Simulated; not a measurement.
# The cost of calculations on Cs2Cl2

Cs2Cl2 has 4 atoms, and is taken here with a charge of −1 and with spin multiplicity 2. A run at the CCSD(T)/def2-TZVPD level (156 basis functions) took 2.5 min, on 4 threads of an Arm Neoverse V2, building on an earlier run. Every run below took under five minutes.

Neighbour distances: Cs–Cs 4.60 Å, Cs–Cl 3.23 Å. Single points, run with an electronic-structure code. Settings: def2-TZVPD (156 functions); unrestricted; no search from other starts; core potential; started from an earlier run. Hardware for each run: 4 threads of an Arm Neoverse V2.

| Method | Energy (hartree) | Correlation energy (hartree) | Wall time | Notes |
| --- | --- | --- | --- | --- |
| PBE-D4 | −960.60712 | – | 5.5 s |  |
| revPBE-D4 | −960.86261 | – | 5.5 s |  |
| r²SCAN-D4 | −960.93019 | – | 11 s |  |
| HF | −958.95994 | – | 7.5 s |  |
| BHLYP-D4 | −960.85663 | – | 6.5 s |  |
| PBE0-D4 | −960.66603 | – | 6.0 s |  |
| ωB97X-V | −960.80329 | – | 84 s |  |
| RPA@PBE | −959.92076 | −0.99471 | 6.5 s | 10 frozen orbitals |
| CCSD(T) | −959.63694 | −0.67700 | 2.5 min | 10 frozen orbitals |

No ratio to PBE-D4 is drawn for the higher levels, because of different settings or a start from an earlier run. The highest filled level lies above zero in at least one run, where the extra charge is then held only by the finite basis. The T1 diagnostic reaches 0.090, so coupled cluster is less dependable here than usual.

The CCSD(T) run was launched with `dft run in.yaml --threads 4 --pin off --events-out ev --progress --plain --max-ram 3916MiB`.

Each time is the wall time of a single run on a host shared with other jobs, which makes it rough. The program was a development build of December 2026, and later builds may differ in speed. The results hold for the settings shown, and need not be converged.
